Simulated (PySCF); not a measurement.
# C4H8Si: results and run times by method

C4H8Si (SMILES C=C[SiH2]C=C) has 13 atoms, and is taken here as neutral and with spin multiplicity 1. An NMR calculation at the PBE0/pcSseg-1 level (132 basis functions) took 56 s in PySCF, on 1 thread of an Intel Xeon at 2.5 GHz. Every run below took under a minute.

Neighbour distances: Si–C 1.87 Å, C–C 1.34 Å, Si–H 1.50 Å, C–H 1.10 Å. NMR calculations, run with PySCF 2.14.0 (with in-house routines). Settings: pcSseg-1 (132 functions); density fitting. Hardware for each run: 1 thread of an Intel Xeon at 2.5 GHz.

| Method | Mean C shielding (ppm) | Mean H shielding (ppm) | HOMO–LUMO gap (eV) | Wall time | Notes |
| --- | --- | --- | --- | --- | --- |
| KT2 | 51.2 | 25.48 | 5.10 | 50 s |  |
| PBE0 | 41.4 | 25.40 | 7.20 | 56 s | also field gradients and fields on a grid |

No cost ratio is given, since the runs differ in settings.

Each time is the wall time of a single run on a host shared with other jobs, which makes it rough. Results belong to these settings; their convergence is not shown here.
